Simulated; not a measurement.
# The cost of calculations on InGaP2

InGaP2 has 4 atoms, and is taken here as neutral and with spin multiplicity 5, which need not be its ground state. A run at the B2PLYP/def2-TZVP level (172 basis functions) took 13 s, on 4 threads of an Arm Neoverse V1, building on an earlier run. Every run below took under a minute.

Neighbour distances: In–P 2.81 Å, Ga–P 2.47 Å, P–P 2.20 Å. Single points, computed with an electronic-structure code. Settings: unrestricted; no search from other starts. Each one ran with 4 threads of an Arm Neoverse V1.

| Method | Basis | Energy (hartree) | Wall time | Notes |
| --- | --- | --- | --- | --- |
| PBE-D4 | def2-TZVP (172 functions) | −2797.07711 | 3.0 s | core potential; started from an earlier run |
| r²SCAN-D4 | def2-TZVP (172 functions) | −2797.66801 | 9.5 s | core potential; started from an earlier run |
| HF | STO-3G (63 functions) | −8257.64954 | 2.9 s |  |
| LC-ωPBE | def2-TZVP (172 functions) | −2797.16458 | 12 s | core potential; started from an earlier run |
| PBE0-D4 | def2-TZVP (172 functions) | −2797.15224 | 7.0 s | core potential; started from an earlier run |
| B2PLYP | def2-TZVP (172 functions) | −2796.82323 | 13 s | 23 frozen orbitals; core potential; started from an earlier run |

No ratio to PBE-D4/def2-TZVP is drawn for the higher levels, because of a start from an earlier run.

The B2PLYP/def2-TZVP run was launched with `dft run in.yaml --threads 4 --pin off --events-out ev --progress --plain --max-ram 4787MiB`.

Times are wall-clock times, each measured once on a shared host, where other jobs can slow it. The times of the program are those of a development build of December 2026. Results belong to these settings; their convergence is not shown here.
